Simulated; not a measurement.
# How long does CCSDT(Q) take for PH2?

PH2 has 3 atoms, and is taken here with a charge of +1 and with spin multiplicity 5, which need not be its ground state. A run at the CCSDT(Q)/cc-pVTZ level (62 basis functions) took 22 s, on 1 thread of an Arm Neoverse V1.

Neighbour distances: P–H 1.42 Å. Single points, computed with an electronic-structure code.

| Method | Basis | Energy (hartree) | Correlation energy (hartree) | Wall time | Hardware | Notes |
| --- | --- | --- | --- | --- | --- | --- |
| PBE | cc-pVTZ (62 functions) | −341.64032 | – | 1.1 s | 1 thread, Arm Neoverse V1 | unrestricted |
| revPBE | cc-pVTZ (62 functions) | −341.74346 | – | 1.2 s | 1 thread, Arm Neoverse V1 | unrestricted |
| r²SCAN | cc-pVTZ (62 functions) | −341.77776 | – | 1.8 s | 1 thread, Arm Neoverse V1 | unrestricted |
| HF | cc-pVTZ (62 functions) | −341.22575 | – | 0.30 s | 1 thread, Arm Neoverse V1 | unrestricted |
| B3LYP | cc-pVTZ (62 functions) | −341.81621 | – | 0.90 s | 1 thread, Arm Neoverse V1 | unrestricted |
| PBE0 | cc-pVTZ (62 functions) | −341.67088 | – | 0.94 s | 1 thread, Arm Neoverse V1 | unrestricted |
| ωB97M-V | cc-pVTZ (62 functions) | −341.75940 | – | 4.0 s | 1 thread, Arm Neoverse V1 | unrestricted |
| B2PLYP | cc-pVTZ (62 functions) | −341.67137 | – | 0.96 s | 1 thread, Arm Neoverse V1 | 5 frozen orbitals; unrestricted |
| MP2 | def2-mTZVP (28 functions) | −341.26000 | −0.06108 | 0.27 s | 1 thread, Arm Neoverse V1 | 5 frozen orbitals; unrestricted |
| RPA@PBE | cc-pVTZ (62 functions) | −341.42987 | −0.21542 | 1.0 s | 1 thread, Arm Neoverse V1 | 5 frozen orbitals; unrestricted |
| SC-NEVPT2(4,8) | def2-SVPD (40 functions) | −341.17887 | – | 5.5 s | 1 thread, Intel Xeon at 2.5 GHz | frozen core; restricted open-shell; density fitting |
| CCSD(T) | cc-pVTZ (62 functions) | −341.34033 | −0.11457 | 2.4 s | 1 thread, Arm Neoverse V1 | 5 frozen orbitals; unrestricted |
| CCSD(T) | def2-QZVPP (130 functions) | −341.35480 | −0.12030 | 3.8 s | 1 × NVIDIA H100 + 2 threads, AMD EPYC 7R13 (Zen 3) | 5 frozen orbitals; unrestricted |
| CCSDT | 6-31G (17 functions) | −341.17555 | −0.04240 | 2.5 s | 1 thread, Intel Xeon at 2.5 GHz | 5 frozen orbitals; restricted open-shell; no search from other starts |
| CCSDT(Q) | cc-pVTZ (62 functions) | −341.34138 | −0.11562 | 22 s | 1 thread, Arm Neoverse V1 | 5 frozen orbitals; unrestricted |
| CCSDTQ | cc-pVDZ (28 functions) | −341.29901 | −0.09772 | 34 s | 1 thread, Intel Xeon at 2.5 GHz | 5 frozen orbitals; restricted open-shell |
| full CI | cc-pVDZ (28 functions) | −341.29901 | – | 16 s | 1 thread, Intel Xeon at 2.5 GHz | 5 frozen orbitals; restricted open-shell |

No ratio to PBE/cc-pVTZ is drawn for the higher levels, because of different hardware or settings or searches for a lower state. CCSDT(Q)/cc-pVTZ lies 1.05 millihartree below CCSD(T)/cc-pVTZ. A busy host probably lengthened the runs of SC-NEVPT2(4,8)/def2-SVPD and CCSDT/6-31G.

The CCSDT(Q)/cc-pVTZ run was launched with `dft run in.yaml --threads 1 --pin off --events-out ev --progress --plain --max-ram 2393MiB`.

Times are wall-clock times, each measured once on a host shared with other jobs, which makes it rough. Other jobs may have used the GPU too. The program was a development build of December 2026, and later builds may differ in speed. Unless noted, its times include a search for a lower state from other starts. The results hold for the settings shown, and need not be converged.
